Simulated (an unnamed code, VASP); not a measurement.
How long does HSE06 take for HgI2?

The system is a crystal of composition HgI2. A run at the HSE06 level (3 atoms, 4×4×4 k mesh) needed 22 s in the unnamed code, on 4 threads of an Arm Neoverse V1.

Cell: 3 atoms, space group Fm-3m, edges of 5.430 Å, angles of 60°, 37.73 Å³ per atom. Single points with forces and stress, computed with the unnamed code. Settings: no spin polarisation.

Method  Basis        k mesh  Gap (eV)  Pressure (GPa)  Wall time  Hardware                    Notes
PBE     PAW, 420 eV  4×4×4   none      0.5             0.81 s     4 threads, Arm Neoverse V1
r²SCAN  PAW, 500 eV  6×6×6   none      0.0             5.5 s      2 threads, Arm Neoverse V1  also bands on a path
HSE06   PAW, 420 eV  4×4×4   none      −0.6            22 s       4 threads, Arm Neoverse V1  also fields on a grid

No ratio to PBE is drawn for r²SCAN or HSE06, since the runs differ in hardware or settings.

The cell is the same as above. Single points, run with VASP 6.6.1. Settings: plane waves to 520 eV with PAW (Hg, I); no spin polarisation.

Method  k mesh  Gap (eV)  Pressure (GPa)  Hardware                                                Notes
PBE     4×4×4   none      0.5             1 MPI rank, AMD EPYC 9R45 (Zen 5)
r²SCAN  6×6×6   none      0.1             1 MPI rank, Intel Xeon Platinum 8559C (Emerald Rapids)  also fields on a grid
HSE06   4×4×4   none      −0.6            1 MPI rank, AMD EPYC 9R45 (Zen 5)

Starting cell: 3 atoms, space group Fm-3m, edges of 5.468 Å, angles of 60°, 38.53 Å³ per atom. Relaxation of cell and atoms, run with the unnamed code. Settings: plane waves to 500 eV with PAW; a 6×6×6 k mesh; no spin polarisation. r²SCAN took 16 s on 2 threads of an Arm Neoverse V1. Result: relaxed volume 37.73 Å³/atom, no gap.

The HSE06 (unnamed code) run was launched with:
    dft run input.yaml --threads 4 --pin off --max-ram 3686MiB --backend cpu --events-out ev --progress --plain --runs-dir out

Times are wall-clock times, each measured once on a shared host, where other jobs can slow it. The times of the unnamed code are those of a development build of December 2026. Results belong to these settings; their convergence is not shown here.
